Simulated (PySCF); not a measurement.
# Timings for C6H6FN: B3LYP and PBE0

C6H6FN (SMILES C=CC(C)=C(F)C#N) has 14 atoms, and is taken here as neutral and with spin multiplicity 1. An NMR calculation at the PBE0/IGLO-II level (212 basis functions) finished in 44 s in PySCF, on 1 thread of an Arm Neoverse V1.

Neighbour distances: C–F 1.35 Å, C–N 1.15 Å, C–C 1.33 to 1.49 Å, C–H 1.08 to 1.09 Å. NMR calculations with field gradients, computed with PySCF 2.14.0 (with in-house routines). Settings: density fitting. Each one ran with 1 thread of an Arm Neoverse V1.

| Method | Basis | Mean C shielding (ppm) | Mean H shielding (ppm) | HOMO–LUMO gap (eV) | Wall time | Notes |
| --- | --- | --- | --- | --- | --- | --- |
| B3LYP | pcSseg-1 (166 functions) | 67.4 | 27.67 | 4.84 | 21 s | also a triplet excitation |
| PBE0 | IGLO-II (212 functions) | 75.8 | 27.97 | 5.21 | 44 s |  |

No cost ratio is given, since the runs differ in settings.

Each time is the wall time of a single run on a shared host, where other jobs can slow it. Results belong to these settings; their convergence is not shown here.
